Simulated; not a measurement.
How long does HSE06 take for AgGaSe2?

The system is a crystal of composition AgGaSe2. A run at the HSE06 level (4 atoms, 6×6×4 k mesh) took 2.7 min, on 4 threads of an Arm Neoverse V1.

Cell: 4 atoms, space group P3m1, edges of 4.219, 4.219 and 7.188 Å, angles of 90°, 90° and 120°, 27.71 Å³ per atom. Single points with forces, stress and bands on a path, run with an electronic-structure code. Settings: no spin polarisation. Each run used 4 threads of an Arm Neoverse V1.

Method  Basis        k mesh   Gap (eV)  Pressure (GPa)  Largest force (eV/Å)  Wall time
PBE     PAW, 420 eV  12×12×4  none      −1.7            0.369                 8.1 s
r²SCAN  PAW, 500 eV  12×12×4  none      −3.5            0.021                 20 s
HSE06   PAW, 420 eV  6×6×4    none      −3.1            0.086                 2.7 min

No ratio to PBE is drawn for r²SCAN or HSE06, since the runs differ in settings.

Starting cell: 4 atoms, space group P3m1, edges of 4.103, 4.103 and 6.977 Å, angles of 90°, 90° and 120°, 25.43 Å³ per atom. Relaxation of cell and atoms, computed with an electronic-structure code. Settings: plane waves to 500 eV with PAW; a 12×12×6 k mesh; no spin polarisation. r²SCAN took 5.3 min on 1 thread of an Intel Xeon Platinum 8375C (Ice Lake). Result: relaxed volume 25.38 Å³/atom, no gap.

The HSE06 run was launched with:
    dft run input.yaml --threads 4 --pin off --max-ram 3686MiB --backend cpu --events-out ev --progress --plain --runs-dir out

Times are wall-clock times, each measured once on a shared host, where other jobs can slow it. The times of the program are those of a development build of December 2026. The results hold for the settings shown, and need not be converged.
